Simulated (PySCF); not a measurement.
# C5H11O4 at 2 levels of theory: results, times and hardware

C5H11O4 (SMILES CCOC([O-])(O)C(C)O) has 20 atoms, and is taken here with a charge of −1 and with spin multiplicity 1. An NMR calculation at the PBE0/pcSseg-1 level (208 basis functions) needed 25 s in PySCF, on 1 thread of an Intel Xeon 6975P-C (Granite Rapids). Every run below took under a minute.

Neighbour distances: C–O 1.30 to 1.45 Å, C–C 1.52 to 1.58 Å, O–H 0.96 to 1.00 Å, C–H 1.10 to 1.11 Å. NMR calculation, computed with PySCF 2.14.0 (with in-house routines). Settings: pcSseg-1 (208 functions); density fitting. PBE0 took 25 s on 1 thread of an Intel Xeon 6975P-C (Granite Rapids). Result: mean C shielding 124.4 ppm, mean H shielding 29.21 ppm, HOMO–LUMO gap 7.16 eV.

The geometry is the same as above. Single point, run with PySCF 2.14.0 (with in-house routines). Settings: ma-def2-SVP (217 functions); density fitting. ωB97X-D3(BJ) took 15 s on 1 thread of an Intel Xeon 6975P-C (Granite Rapids). Result: energy −497.91506 hartree, HOMO–LUMO gap 9.59 eV.

Each time is the wall time of a single run on a shared host, where other jobs can slow it. Results belong to these settings; their convergence is not shown here.
